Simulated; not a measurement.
# The cost of calculations on AlNH5OBr

AlNH5OBr has 9 atoms, and is taken here as neutral and with spin multiplicity 1. A geometry optimisation at the PBE0-D4/def2-SVP level (103 basis functions) finished in 38 s, on 2 threads of an Intel Xeon 6975P-C (Granite Rapids).

Neighbour distances at the start include: Al–O 1.70 Å, Al–N 1.87 Å, Br–H 1.51 Å, Al–H 1.57 Å. No bond of normal length joins AlNH4O and HBr, which come within 2.25 Å. Geometry optimisation, run with an electronic-structure code. Settings: def2-SVP (103 functions). PBE0-D4 took 38 s on 2 threads of an Intel Xeon 6975P-C (Granite Rapids). Result: energy −2948.69001 hartree, dipole 4.91 D.

Neighbour distances at the start include: Al–O 1.70 Å, Al–N 1.87 Å, Br–H 1.51 Å, Al–H 1.57 Å. No bond of normal length joins AlNH4O and HBr, which come within 2.25 Å. Geometry optimisation, computed with an electronic-structure code. Settings: def2-SVP (103 functions). r²SCAN-D4 took 26 s on 4 threads of an AMD EPYC 7B13 (Zen 3). Result: energy −2949.14241 hartree, dipole 5.01 D.

The PBE0-D4 run was launched with `dft run input.yaml --threads 2 --pin off --max-ram 3072MiB --backend cpu --events-out ev --progress --plain --runs-dir out`.

Times are wall-clock times, each measured once on a shared host, where other jobs can slow it. The program was a development build of December 2026, and later builds may differ in speed. Unless noted, its times include a search for a lower state from other starts. The results hold for the settings shown, and need not be converged.
